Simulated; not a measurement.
# CH9FOSi3: results and run times by method

CH9FOSi3 (SMILES F[SiH2]C[SiH2]O[SiH3]) has 15 atoms, and is taken here as neutral and with spin multiplicity 1. A run at the CCSD(T)/def2-SVP level (141 basis functions) needed 20 s, on 4 threads of an Arm Neoverse V1.

Neighbour distances include: Si–F 1.63 Å, Si–O 1.65 to 1.66 Å, Si–C 1.86 to 1.88 Å, Si–H 1.49 to 1.50 Å. Single points, run with an electronic-structure code. Each one ran with 4 threads of an Arm Neoverse V1.

| Method | Basis | Energy (hartree) | Correlation energy (hartree) | Wall time | Notes |
| --- | --- | --- | --- | --- | --- |
| MP2 | def2-TZVPP (345 functions) | −1085.54543 | −1.03105 | 11 s | 18 frozen orbitals |
| CCSD(T) | def2-SVP (141 functions) | −1084.81800 | −0.89517 | 20 s | 18 frozen orbitals |

No ratio is drawn from the two times, since the runs differ in settings.

Another geometry was used too. Neighbour distances include: Si–F 1.61 Å, Si–O 1.62 Å, Si–C 1.89 to 1.90 Å, Si–H 1.46 Å. Single point, computed with an electronic-structure code. Settings: def2-SVP (141 functions); no search from other starts. r²SCAN-D4 took 2.7 s on 4 threads of an Arm Neoverse V1. Result: energy −1086.57076 hartree.

The CCSD(T)/def2-SVP run was launched with `dft run input.yaml --threads 4 --pin off --max-ram 7830MiB --events-out events.jsonl --progress --plain --runs-dir runs`.

Times are wall-clock times, each measured once on a host shared with other jobs, which makes it rough. The times of the program are those of a development build of December 2026. Unless noted, its times include a search for a lower state from other starts. Results belong to these settings; their convergence is not shown here.
